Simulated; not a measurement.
# Timings for AgNH4O: LDA, CCSD(T) and more

AgNH4O (SMILES [NH3+][Ag-][OH]) has 7 atoms, and is taken here as neutral and with spin multiplicity 1. A run at the CCSD(T)/def2-QZVPP level (322 basis functions) took 21 s, on one NVIDIA H100 GPU and 2 threads of an AMD EPYC 7R13 (Zen 3). Every run below took under a minute.

Neighbour distances: Ag–O 1.98 Å, Ag–N 2.14 Å, O–H 0.96 Å, N–H 1.01 Å. Single points, computed with an electronic-structure code. Settings: core potential.

| Method | Basis | Energy (hartree) | Correlation energy (hartree) | HOMO–LUMO gap (eV) | Dipole (D) | Wall time | Hardware | Notes |
| --- | --- | --- | --- | --- | --- | --- | --- | --- |
| LDA | def2-TZVPP (174 functions) | −278.19535 | – | 3.05 | – | 0.90 s | 2 threads, AMD EPYC 7R13 (Zen 3) |  |
| revPBE-D4 | def2-TZVPP (174 functions) | −279.48553 | – | 2.88 | – | 1.5 s | 2 threads, AMD EPYC 7R13 (Zen 3) |  |
| B97M-V | def2-TZVPP (174 functions) | −279.41180 | – | 3.34 | – | 6.0 s | 2 threads, AMD EPYC 7R13 (Zen 3) |  |
| r²SCAN-D4 | def2-TZVPP (174 functions) | −279.43937 | – | 3.64 | 7.66 | 3.0 s | 2 threads, AMD EPYC 7R13 (Zen 3) | also forces |
| BHLYP-D4 | def2-TZVPP (174 functions) | −279.28083 | – | 7.11 | – | 2.1 s | 2 threads, AMD EPYC 7R13 (Zen 3) |  |
| HSE06-D4 | def2-TZVPP (174 functions) | −279.29580 | – | 4.35 | – | 2.2 s | 2 threads, AMD EPYC 7R13 (Zen 3) |  |
| PBE0-D4 | def2-TZVPP (174 functions) | −279.30347 | – | 5.11 | – | 1.7 s | 2 threads, AMD EPYC 7R13 (Zen 3) |  |
| B2PLYP | def2-TZVPP (174 functions) | −279.27753 | – | – | – | 3.8 s | 2 threads, AMD EPYC 7R13 (Zen 3) | 2 frozen orbitals |
| RPA@PBE | def2-TZVPP (174 functions) | −279.44145 | −1.67652 | – | – | 3.7 s | 2 threads, AMD EPYC 7R13 (Zen 3) | 2 frozen orbitals |
| CCSD(T) | def2-TZVPP (174 functions) | −279.01011 | −1.19625 | – | – | 11 s | 1 × NVIDIA H100 + 2 threads, AMD EPYC 7R13 (Zen 3) | 2 frozen orbitals |
| CCSD(T) | def2-QZVPP (322 functions) | −279.14060 | −1.31710 | – | – | 21 s | 1 × NVIDIA H100 + 2 threads, AMD EPYC 7R13 (Zen 3) | 2 frozen orbitals |

With matching settings and hardware, PBE0-D4/def2-TZVPP took about 1.2 times as long as revPBE-D4/def2-TZVPP, B2PLYP/def2-TZVPP about 2.6 times and RPA@PBE/def2-TZVPP about 2.5 times. No ratio to revPBE-D4/def2-TZVPP is drawn for r²SCAN-D4/def2-TZVPP, CCSD(T)/def2-TZVPP or CCSD(T)/def2-QZVPP, since the runs differ in hardware or settings.

The CCSD(T)/def2-QZVPP run was launched with `dft run in.yaml --threads 2 --pin off --events-out ev --progress --plain --max-ram 32768MiB --backend cuda --devices 0, --max-vram 18GiB`.

Each time is the wall time of a single run on a host shared with other jobs, which makes it rough. Other jobs may have used the GPU too. The program was a development build of December 2026, and later builds may differ in speed. Unless noted, its times include a search for a lower state from other starts. The results hold for the settings shown, and need not be converged.
